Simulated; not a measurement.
C2H16Hf2N4O4 at 10 levels of theory: results, times and hardware

C2H16Hf2N4O4 has 28 atoms, and is taken here as neutral and with spin multiplicity 1. A run at the CCSD(T)/def2-SVP level (274 basis functions) finished in 14 s, on one NVIDIA H100 GPU and 4 threads of an AMD EPYC 7R13 (Zen 3). Every run below took under a minute.

Neighbour distances include: Hf–Hf 3.54 Å, Hf–O 1.95 to 2.16 Å, Hf–N 2.03 to 2.34 Å, Hf–C 2.99 Å. Single points, computed with an electronic-structure code. Settings: core potential. Each one ran with one NVIDIA H100 GPU and 4 threads of an AMD EPYC 7R13 (Zen 3).

Method     Basis                     Energy (hartree)  Dipole (D)  Wall time  Notes
LDA        def2-TZVPP                −697.58900        1.48        4.8 s      also forces
PBE-D4     def2-TZVPP                −701.89275        1.46        4.8 s      also forces
B97M-V     def2-TZVPP                −702.42608        1.47        7.3 s      also forces
r²SCAN-D4  def2-TZVPP                −702.27687        1.54        6.2 s      also forces
B3LYP-D4   def2-TZVPP                −702.61793        1.58        5.8 s      also forces
PBE0-D4    def2-TZVPP                −701.84433        1.57        5.0 s      also forces
ωB97M-V    def2-TZVPP                −702.16102        1.62        7.6 s      also forces
PBE-QIDH   def2-TZVPP                −701.60101        –           6.1 s
MP2        def2-TZVPP                −700.87206        –           5.0 s
CCSD(T)    def2-SVP (274 functions)  −699.59531        –           14 s

No ratio to PBE-D4/def2-TZVPP is drawn for the higher levels, because of different settings or a GPU on a shared host.

Times are wall-clock times, each measured once on a shared host, where other jobs can slow it. Other jobs may have used the GPU too. The times of the program are those of a development build of December 2026. Unless noted, its times include a search for a lower state from other starts. Results belong to these settings; their convergence is not shown here.
